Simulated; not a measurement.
# How long does HSE06 take for Mg3ZnO4?

The system is a crystal of composition Mg3ZnO4. A run at the HSE06 level (8 atoms, 6×6×6 k mesh) finished in 30 min, on 1 thread of an Intel Xeon at 2.7 GHz.

Cell: 8 atoms, space group I4/mmm, edges of 5.240 Å, angles of 131.9°, 131.9° and 70.4°, 9.76 Å³ per atom. Single points, run with an electronic-structure code. Settings: plane waves to 420 eV with PAW; no spin polarisation.

| Method | k mesh | Gap (eV) | Pressure (GPa) | Largest force (eV/Å) | Wall time | Hardware | Notes |
| --- | --- | --- | --- | --- | --- | --- | --- |
| PBE | 10×10×10 | 2.37 | – | – | 15 s | 1 thread, Intel Xeon at 2.3 GHz | started from an earlier run; also analysis of states |
| PBEsol | 10×10×10 | 2.28 | −5.1 | 0.081 | 2.0 min | 1 thread, Intel Xeon at 2.3 GHz | also forces, stress, bands on a path, DOS, Bader charges and populations |
| HSE06 | 6×6×6 | 4.14 | −6.0 | 0.055 | 30 min | 1 thread, Intel Xeon at 2.7 GHz | also forces, stress, bands on a path, DOS and populations |

No ratio to PBE is drawn for HSE06, since the runs differ in hardware and settings.

The HSE06 run was launched with `dft run input.yaml --threads 1 --pin off --max-ram 2560MiB --backend cpu --events-out ev --progress --plain --runs-dir out`.

Times are wall-clock times, each measured once on a shared host, where other jobs can slow it. The times of the program are those of a development build of December 2026. Gaps are read on the k mesh, which can miss the band edges. Results belong to these settings; their convergence is not shown here.
